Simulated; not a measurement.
# C6H7NS at 2 levels of theory: results, times and hardware

C6H7NS (SMILES C=Cc1cc(S)c[nH]1) has 15 atoms, and is taken here as neutral and with spin multiplicity 3, which need not be its ground state. A run at the PBE0/def2-SVPD level (223 basis functions) took 54 s, on 2 threads of an Intel Xeon at 2.5 GHz (Skylake/Cascade Lake). Every run below took under a minute.

Neighbour distances include: C–S 1.78 Å, C–N 1.37 to 1.38 Å, C–C 1.34 to 1.45 Å, S–H 1.36 Å. Single point, computed with an electronic-structure code. Settings: def2-SVPD (223 functions); unrestricted. PBE0 took 54 s on 2 threads of an Intel Xeon at 2.5 GHz (Skylake/Cascade Lake). Result: energy −684.87020 hartree.

Another geometry was used too. Neighbour distances include: C–S 1.76 Å, C–N 1.36 Å, C–C 1.33 to 1.44 Å, S–H 1.33 Å. Single point, run with an electronic-structure code. Settings: def2-SVP (151 functions); unrestricted; no search from other starts. r²SCAN-D4 took 15 s on 2 threads of an Intel Xeon at 2.5 GHz (Skylake/Cascade Lake). Result: energy −685.13424 hartree.

The PBE0/def2-SVPD run was launched with `dft run input.yaml --threads 2 --pin off --max-ram 5220MiB --events-out events.jsonl --progress --plain --runs-dir runs`.

Times are wall-clock times, each measured once on a host shared with other jobs, which makes it rough. The program was a development build of December 2026, and later builds may differ in speed. Unless noted, its times include a search for a lower state from other starts. Results belong to these settings; their convergence is not shown here.
